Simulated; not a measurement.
# The cost of calculations on BPH6O

BPH6O has 9 atoms, and is taken here as neutral and with spin multiplicity 1. A run at the CCSD(T)/def2-TZVPP level (188 basis functions) took 50 s, on 2 threads of an Arm Neoverse V1.

Neighbour distances include: B–P 2.09 Å, B–O 1.55 Å, P–H 1.42 to 1.72 Å, O–H 0.96 Å. The geometry comes from a search for a transition state. Single points, computed with an electronic-structure code. Each run used 2 threads of an Arm Neoverse V1.

| Method | Basis | Energy (hartree) | Correlation energy (hartree) | HOMO–LUMO gap (eV) | Wall time | Notes |
| --- | --- | --- | --- | --- | --- | --- |
| BLYP-D4 | def2-TZVPP (188 functions) | −445.01118 | – | – | 2.3 s |  |
| PBE-D4 | def2-TZVPP (188 functions) | −444.75965 | – | – | 2.2 s |  |
| B97M-V | def2-TZVPP (188 functions) | −444.93701 | – | – | 11 s |  |
| r²SCAN-D4 | def2-TZVPP (188 functions) | −444.95928 | – | – | 4.4 s |  |
| HF | STO-3G (25 functions) | −438.50285 | – | – | 0.10 s |  |
| B3LYP-D4 | def2-TZVPP (188 functions) | −445.07751 | – | – | 3.0 s |  |
| PBE0-D4 | def2-TZVPP (188 functions) | −444.79412 | – | 7.38 | 3.1 s |  |
| ωB97M-V | def2-TZVPP (188 functions) | −444.95870 | – | – | 9.5 s |  |
| PBE-QIDH | def2-TZVPP (188 functions) | −444.68685 | – | – | 6.0 s | 7 frozen orbitals |
| MP2 | def2-QZVPP (364 functions) | −444.37119 | −0.60374 | – | 25 s | 7 frozen orbitals |
| RPA@PBE | def2-TZVPP (188 functions) | −444.66749 | −0.95524 | – | 5.5 s | 7 frozen orbitals |
| CCSD(T) | def2-TZVPP (188 functions) | −444.37510 | −0.62258 | – | 50 s | 7 frozen orbitals |

With matching settings and hardware, PBE-QIDH/def2-TZVPP took about 2.7 times as long as PBE-D4/def2-TZVPP, RPA@PBE/def2-TZVPP about 2.5 times and CCSD(T)/def2-TZVPP about 23 times. No ratio to PBE-D4/def2-TZVPP is drawn for MP2/def2-QZVPP, since the runs differ in settings.

The CCSD(T)/def2-TZVPP run was launched with `dft run in.yaml --threads 2 --pin off --events-out ev --progress --plain --max-ram 4352MiB`.

Each time is the wall time of a single run on a shared host, where other jobs can slow it. The program was a development build of December 2026, and later builds may differ in speed. Unless noted, its times include a search for a lower state from other starts. Results belong to these settings; their convergence is not shown here.
